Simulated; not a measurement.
# Timings for C2H3BO: ωB97 and HSE06

C2H3BO (SMILES C#CBO) has 7 atoms, and is taken here as neutral and with spin multiplicity 3, which need not be its ground state. A run at the HSE06-D4/cc-pVTZ level (162 basis functions) needed 11 s, on 2 threads of an Arm Neoverse V2. Every run below took under a minute.

Neighbour distances include: B–O 1.35 Å, C–C 1.21 Å, B–C 1.53 Å, O–H 0.96 Å. Single point, computed with an electronic-structure code. Settings: cc-pVTZ (162 functions); unrestricted. HSE06-D4 took 11 s on 2 threads of an Arm Neoverse V2. Result: energy −177.74862 hartree.

Another geometry was used too. Neighbour distances include: B–O 1.29 Å, C–C 1.06 Å, B–C 1.58 Å, O–H 1.17 Å. The geometry need not be a minimum. Single point, computed with an electronic-structure code. Settings: pcseg-2 (162 functions); unrestricted. ωB97 took 42 s on 2 threads of an Arm Neoverse V2. Result: energy −177.77464 hartree.

The HSE06-D4/cc-pVTZ run was launched with `dft run in.yaml --threads 2 --pin off --events-out ev --progress --plain --max-ram 4352MiB`.

Times are wall-clock times, each measured once on a shared host, where other jobs can slow it. The program was a development build of December 2026, and later builds may differ in speed. Unless noted, its times include a search for a lower state from other starts. Results belong to these settings; their convergence is not shown here.
